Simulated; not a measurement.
# C2H5InO: results and run times by method

C2H5InO (SMILES CC[O][In]) has 9 atoms, and is taken here as neutral and with spin multiplicity 3, which need not be its ground state. A run at the PBE0/def2-TZVPD level (215 basis functions) finished in 43 s, on 2 threads of an Arm Neoverse V1. Every run below took under a minute.

Neighbour distances: In–O 2.04 Å, C–O 1.39 Å, C–C 1.53 Å, C–H 1.10 to 1.11 Å. Single point, run with an electronic-structure code. Settings: def2-TZVPD (215 functions); unrestricted; core potential. PBE0 took 43 s on 2 threads of an Arm Neoverse V1. Result: energy −344.36550 hartree.

Another geometry was used too. Neighbour distances: In–O 1.94 Å, C–O 1.39 Å, C–C 1.53 Å, C–H 1.09 to 1.10 Å. Single point, run with an electronic-structure code. Settings: def2-SVP (93 functions); unrestricted; no search from other starts; core potential. r²SCAN-D4 took 6.6 s on 2 threads of an Arm Neoverse V1. Result: energy −344.32703 hartree.

The PBE0/def2-TZVPD run was launched with `dft run input.yaml --threads 2 --pin off --max-ram 4350MiB --events-out events.jsonl --progress --plain --runs-dir runs`.

Times are wall-clock times, each measured once on a host shared with other jobs, which makes it rough. The times of the program are those of a development build of December 2026. Unless noted, its times include a search for a lower state from other starts. The results hold for the settings shown, and need not be converged.
